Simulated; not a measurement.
# C2H7GeNO: results and run times by method

C2H7GeNO (SMILES [CH3][Ge]1([OH])[CH2][NH]1) has 12 atoms, and is taken here as neutral and with spin multiplicity 1. A run at the CCSD(T)/def2-TZVPP level (270 basis functions) took 6.7 min, on 4 threads of an Arm Neoverse V1. Every run below took under ten minutes.

Neighbour distances include: Ge–O 1.77 Å, Ge–N 1.85 Å, Ge–C 1.91 to 1.93 Å, C–N 1.51 Å. Single points, computed with an electronic-structure code. Hardware for each run: 4 threads of an Arm Neoverse V1.

| Method | Basis | Energy (hartree) | Correlation energy (hartree) | HOMO–LUMO gap (eV) | Dipole (D) | Wall time | Notes |
| --- | --- | --- | --- | --- | --- | --- | --- |
| PBE-D4 | def2-TZVPP (270 functions) | −2286.91798 | – | 4.32 | 1.85 | 3.1 s | also forces |
| r²SCAN-D4 | def2-TZVPP (270 functions) | −2287.35705 | – | 4.95 | 1.91 | 6.5 s | also forces |
| B3LYP-D4 | def2-TZVPP (270 functions) | −2287.54142 | – | 5.92 | 1.96 | 6.5 s | also forces |
| PBE0-D4 | def2-TZVPP (270 functions) | −2286.98347 | – | 6.47 | – | 4.1 s |  |
| ωB97X-V | def2-TZVPP (270 functions) | −2287.22328 | – | 10.80 | – | 10 s |  |
| B2PLYP | def2-TZVPP (270 functions) | −2286.94483 | – | – | – | 7.5 s | 13 frozen orbitals |
| MP2 | def2-QZVPP (527 functions) | −2285.98264 | −1.37604 | – | – | 37 s | 13 frozen orbitals |
| CCSD(T) | def2-TZVPP (270 functions) | −2285.67841 | −1.12389 | – | – | 6.7 min | 13 frozen orbitals |

At the same numerical settings on the same kind of machine, r²SCAN-D4/def2-TZVPP took about 2.1 times as long as PBE-D4/def2-TZVPP, and B3LYP-D4/def2-TZVPP about 2.1 times. No ratio to PBE-D4/def2-TZVPP is drawn for the other higher levels, since the runs differ in settings.

The CCSD(T)/def2-TZVPP run was launched with `dft run in.yaml --threads 4 --pin off --events-out ev --progress --plain --max-ram 10444MiB`.

Times are wall-clock times, each measured once on a host shared with other jobs, which makes it rough. The program was a development build of December 2026, and later builds may differ in speed. Unless noted, its times include a search for a lower state from other starts. The results hold for the settings shown, and need not be converged.
